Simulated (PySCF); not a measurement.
C6H13Si at 2 levels of theory: results, times and hardware

C6H13Si (SMILES C=CC[Si]([CH2-])(C)C) has 20 atoms, and is taken here with a charge of −1 and with spin multiplicity 1. A TDDFT calculation at the PBE0/def2-SVPD level (248 basis functions) took 32 s in PySCF, on 1 thread of an Arm Neoverse V2. Every run below took under a minute.

Neighbour distances: Si–C 1.78 to 1.95 Å, C–C 1.34 to 1.48 Å, C–H 1.09 to 1.11 Å. TDDFT calculation with polarisability, computed with PySCF 2.14.0 (with in-house routines). Settings: def2-SVPD (248 functions); density fitting. PBE0 (6 singlets) took 32 s on 1 thread of an Arm Neoverse V2. Result: lowest singlet excitation 2.44 eV, HOMO–LUMO gap 3.27 eV.

The geometry is the same as above. Single point, computed with PySCF 2.14.0 (with in-house routines). Settings: ma-def2-TZVP (329 functions); density fitting; continuum solvent, tetrahydrofuran. ωB97X-D3(BJ) took 31 s on 1 thread of an Arm Neoverse V2. Result: energy −526.28172 hartree, HOMO–LUMO gap 7.30 eV.

Each time is the wall time of a single run on a shared host, where other jobs can slow it. Results belong to these settings; their convergence is not shown here.
